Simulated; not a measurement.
# Timings for ZrTe2: PBE, CCSD(T) and more

ZrTe2 has 3 atoms, and is taken here with a charge of −1 and with spin multiplicity 4, which need not be its ground state. A run at the CCSD(T)/def2-SVPD level (104 basis functions) needed 23 s, on 4 threads of an Arm Neoverse V2, building on an earlier run.

Neighbour distances: Zr–Te 2.70 Å. Single points, run with an electronic-structure code. Settings: unrestricted; no search from other starts; core potential; started from an earlier run. Each one ran with 4 threads of an Arm Neoverse V2.

| Method | Basis | Energy (hartree) | Correlation energy (hartree) | Wall time | Notes |
| --- | --- | --- | --- | --- | --- |
| PBE-D4 | def2-TZVPD (158 functions) | −583.20441 | – | 7.0 s |  |
| revPBE-D4 | def2-TZVPD (158 functions) | −583.33669 | – | 7.5 s |  |
| B97M-V | def2-TZVPD (158 functions) | −583.17660 | – | 77 s |  |
| r²SCAN-D4 | def2-TZVPD (158 functions) | −583.43479 | – | 18 s |  |
| HF | def2-TZVPD (158 functions) | −580.65020 | – | 10 s |  |
| PBE0-D4 | def2-TZVPD (158 functions) | −583.20979 | – | 34 s |  |
| r²SCAN0-D4 | def2-TZVPD (158 functions) | −583.34071 | – | 22 s |  |
| ωB97X-V | def2-TZVPD (158 functions) | −583.10428 | – | 2.7 min |  |
| MP2 | def2-TZVPD (158 functions) | −581.81868 | −1.16847 | 12 s | 8 frozen orbitals |
| RPA@PBE | def2-TZVPD (158 functions) | −582.15681 | −1.57008 | 9.5 s | 8 frozen orbitals |
| CCSD(T) | def2-SVPD (104 functions) | −581.10794 | −0.48456 | 23 s | 8 frozen orbitals |

No ratio to PBE-D4/def2-TZVPD is drawn for the higher levels, because of different settings or a start from an earlier run. The highest filled level lies above zero in at least one run, where the extra charge is then held only by the finite basis.

The CCSD(T)/def2-SVPD run was launched with `dft run in.yaml --threads 4 --pin off --events-out ev --progress --plain --max-ram 3916MiB`.

Times are wall-clock times, each measured once on a host shared with other jobs, which makes it rough. The times of the program are those of a development build of December 2026. The results hold for the settings shown, and need not be converged.
